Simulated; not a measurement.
C22H12F6N4: results and run times by method

C22H12F6N4 (SMILES FC(F)(F)c1ccc(-c2ccc(-c3ccc(-c4ccc(C(F)(F)F)nc4)nc3)nc2)nc1) has 44 atoms, and is taken here as neutral and with spin multiplicity 1. A run at the PBE0-D4/def2-TZVP level (1064 basis functions) took 8.5 s, on one NVIDIA H100 GPU and 2 threads of an AMD EPYC 7R13 (Zen 3), building on an earlier run. Every run below took under a minute.

Neighbour distances: C–F 1.35 to 1.36 Å, C–N 1.33 to 1.35 Å, C–C 1.40 to 1.52 Å, C–H 1.10 Å. Single points, computed with an electronic-structure code. Settings: def2-TZVP (1064 functions); no search from other starts; density fitting; started from an earlier run. Hardware for each run: one NVIDIA H100 GPU and 2 threads of an AMD EPYC 7R13 (Zen 3).

Method     Energy (hartree)  HOMO–LUMO gap (eV)  Dipole (D)  Wall time  Notes
PBE-D4     −1662.52451       2.55                –           7.0 s
r²SCAN-D4  −1663.51185       2.75                5.91        14 s       also forces
PBE0-D4    −1662.55781       4.03                –           8.5 s

No ratio to PBE-D4 is drawn for r²SCAN-D4 or PBE0-D4, because of different settings or a start from an earlier run.

The PBE0-D4 run was launched with:
    dft run in.yaml --threads 2 --pin off --events-out ev --progress --plain --max-ram 32768MiB --backend cuda --devices 0, --max-vram 18GiB

Each time is the wall time of a single run on a host shared with other jobs, which makes it rough. Other jobs may have used the GPU too. The program was a development build of December 2026, and later builds may differ in speed. Results belong to these settings; their convergence is not shown here.
